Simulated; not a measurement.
# C2Li: results and run times by method

C2Li has 3 atoms, and is taken here with a charge of −1 and with spin multiplicity 1. A run at the CCSD(T)/def2-TZVPPD level (96 basis functions) finished in 8.4 s, on 1 thread of an AMD EPYC (Zen 3). Every run below took under ten seconds.

Neighbour distances: C–C 1.27 Å, Li–C 1.92 Å. Single points, run with an electronic-structure code. Each run used 1 thread of an AMD EPYC (Zen 3).

| Method | Basis | Energy (hartree) | Correlation energy (hartree) | HOMO–LUMO gap (eV) | Wall time | Notes |
| --- | --- | --- | --- | --- | --- | --- |
| PBE0 | def2-TZVPD (91 functions) | −83.53296 | – | 2.33 | 5.4 s | also forces |
| CCSD(T) | def2-TZVPPD (96 functions) | −83.47291 | −0.38857 | – | 8.4 s | 2 frozen orbitals |

No ratio is drawn from the two times, since the runs differ in settings. A busy host probably lengthened the runs of PBE0/def2-TZVPD and CCSD(T)/def2-TZVPPD.

Another geometry was used too. Neighbour distances: C–C 1.27 Å, Li–C 1.88 Å. Single point, run with an electronic-structure code. Settings: def2-SVPD (52 functions); no search from other starts. r²SCAN-D4 took 3.3 s on 1 thread of an AMD EPYC (Zen 3). Result: energy −83.50970 hartree.

A busy host probably lengthened the run of r²SCAN-D4.

The CCSD(T)/def2-TZVPPD run was launched with `dft run input.yaml --threads 1 --pin off --max-ram 2610MiB --events-out events.jsonl --progress --plain --runs-dir runs`.

Each time is the wall time of a single run on a shared host, where other jobs can slow it. The program was a development build of December 2026, and later builds may differ in speed. Unless noted, its times include a search for a lower state from other starts. Results belong to these settings; their convergence is not shown here.
